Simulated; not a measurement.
# C3H8AlLi at 2 levels of theory: results, times and hardware

C3H8AlLi has 13 atoms, and is taken here as neutral and with spin multiplicity 1. A run at the r²SCAN-D4/def2-SVP level (109 basis functions) needed 2.4 s, on 2 threads of an Arm Neoverse V2. Every run below took under ten seconds.

Neighbour distances include: Al–C 1.98 to 2.11 Å, Li–Al 2.62 Å, C–C 1.52 to 1.58 Å, Li–C 2.06 Å. Single points, run with an electronic-structure code. Hardware for each run: 2 threads of an Arm Neoverse V2.

| Method | Basis | Energy (hartree) | Wall time | Notes |
| --- | --- | --- | --- | --- |
| r²SCAN-D4 | def2-SVP (109 functions) | −368.76549 | 2.4 s | no search from other starts |
| HF | STO-3G (37 functions) | −363.15725 | 0.16 s |  |

No cost ratio is given, since the runs differ in settings.

The r²SCAN-D4/def2-SVP run was launched with `dft run input.yaml --threads 2 --pin off --max-ram 4350MiB --events-out events.jsonl --progress --plain --runs-dir runs`.

Each time is the wall time of a single run on a host shared with other jobs, which makes it rough. The program was a development build of December 2026, and later builds may differ in speed. Unless noted, its times include a search for a lower state from other starts. Results belong to these settings; their convergence is not shown here.
